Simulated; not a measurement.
# What PBE and PBE0 cost for C39H23F3O7

C39H23F3O7 (SMILES COc1ccc(-c2ccc(-c3ccc(-c4ccc(-c5ccc(-c6ccc(-c7ccc(-c8ccc(C(F)=C(F)F)cc8)o7)o6)o5)o4)o3)o2)cc1) has 72 atoms, and is taken here as neutral and with spin multiplicity 3, which need not be its ground state. A run at the PBE0-D4/def2-SVP level (801 basis functions) took 29 s, on one NVIDIA H100 GPU and 4 threads of an AMD EPYC 7R13 (Zen 3). Every run below took under a minute.

Neighbour distances: C–F 1.31 to 1.35 Å, C–O 1.35 to 1.41 Å, C–C 1.35 to 1.46 Å, C–H 1.09 to 1.10 Å. Single points, run with an electronic-structure code. Settings: no search from other starts; density fitting. Each one ran with one NVIDIA H100 GPU and 4 threads of an AMD EPYC 7R13 (Zen 3).

| Method | Basis | Energy (hartree) | Dipole (D) | Wall time | Notes |
| --- | --- | --- | --- | --- | --- |
| PBE-D4 | def2-SVP (801 functions) | −2321.70082 | – | 17 s | unrestricted; started from an earlier run |
| r²SCAN | 6-31G (487 functions) | −2324.05497 | 8.48 | 12 s | restricted open-shell; also forces |
| PBE0-D4 | def2-SVP (801 functions) | −2321.75255 | – | 29 s | unrestricted |

No ratio to PBE-D4/def2-SVP is drawn for r²SCAN/6-31G or PBE0-D4/def2-SVP, since the runs differ in settings.

The PBE0-D4/def2-SVP run was launched with `dft run in.yaml --threads 4 --pin off --events-out ev --progress --plain --max-ram 66560MiB --backend cuda --devices 0, --max-vram 37GiB`.

Each time is the wall time of a single run on a shared host, where other jobs can slow it. Other jobs may have used the GPU too. The times of the program are those of a development build of December 2026. Results belong to these settings; their convergence is not shown here.
